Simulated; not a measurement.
# The cost of calculations on Ga63PO96

The system is a supercell of composition Ga63PO96. A run at the HSE06 level (160 atoms, 1×1×1 k mesh) finished in 60 s, on one NVIDIA H100 GPU and 4 threads of an AMD EPYC 7R13 (Zen 3), building on an earlier run. Every run below took under five minutes.

Cell: 160 atoms, edges of 12.456, 12.333 and 11.754 Å, angles of 90°, 103.7° and 90°, 10.96 Å³ per atom. Single points with forces, run with an electronic-structure code. Settings: no spin polarisation. Hardware for each run: one NVIDIA H100 GPU and 4 threads of an AMD EPYC 7R13 (Zen 3).
- PBE (plane waves to 420 eV with PAW (an earlier set); 2×2×2 shifted mesh; started from an earlier run; also populations and analysis of states): 55 s; gap 0.81 eV, largest force 0.107 eV/Å
- r²SCAN (plane waves to 500 eV with PAW (an earlier set); 1×1×1 mesh): 26 s; gap 2.01 eV, largest force 0.235 eV/Å
- HSE06 (plane waves to 420 eV with PAW (an earlier set); 1×1×1 mesh; started from an earlier run; also populations and analysis of states): 60 s; gap 2.16 eV, largest force 0.384 eV/Å

No ratio to PBE is drawn for r²SCAN or HSE06, since the runs differ in settings. At one k point in this cell, the results of HSE06 may be off. A busy host probably lengthened the run of r²SCAN.

Each time is the wall time of a single run on a shared host, where other jobs can slow it. Other jobs may have used the GPU too. The program was a development build of December 2026, and later builds may differ in speed. Gaps lie between the cell's highest filled and lowest empty level on the k mesh. Results belong to these settings; their convergence is not shown here.
